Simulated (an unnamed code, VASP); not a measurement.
# What r²SCAN cost for Mg8

The system is an interface cell of composition Mg8. A relaxation of the atoms and part of the cell at the r²SCAN+rVV10 level (8 atoms, 21×21×5 k mesh) took 1.8 min in the unnamed code, on 4 threads of an Intel Xeon Platinum 8175M (Skylake).

Starting cell: 8 atoms, edges of 3.174, 3.174 and 20.602 Å, angles of 90°, 90° and 120°. Relaxation of the atoms and part of the cell, computed with the unnamed code. Further output: fields on a grid. Settings: plane waves to 500 eV with PAW (an earlier set); a 21×21×5 k mesh; no spin polarisation. r²SCAN+rVV10 took 1.8 min on 4 threads of an Intel Xeon Platinum 8175M (Skylake). Result: no gap.

Another structure of this composition, at the start: 8 atoms, edges of 3.196, 3.196 and 20.744 Å, angles of 90°, 90° and 120°. Relaxation of the atoms, computed with VASP 6.6.1. Settings: plane waves to 520 eV with PAW (Mg); an 18×18×4 k mesh; no spin polarisation; PBE. Result: no gap.

The r²SCAN+rVV10 run was launched with `dft run input.yaml --threads 4 --pin off --max-ram 10240MiB --backend cpu --events-out ev --progress --plain --runs-dir out`.

Each time is the wall time of a single run on a shared host, where other jobs can slow it. The times of the unnamed code are those of a development build of December 2026. The results hold for the settings shown, and need not be converged.
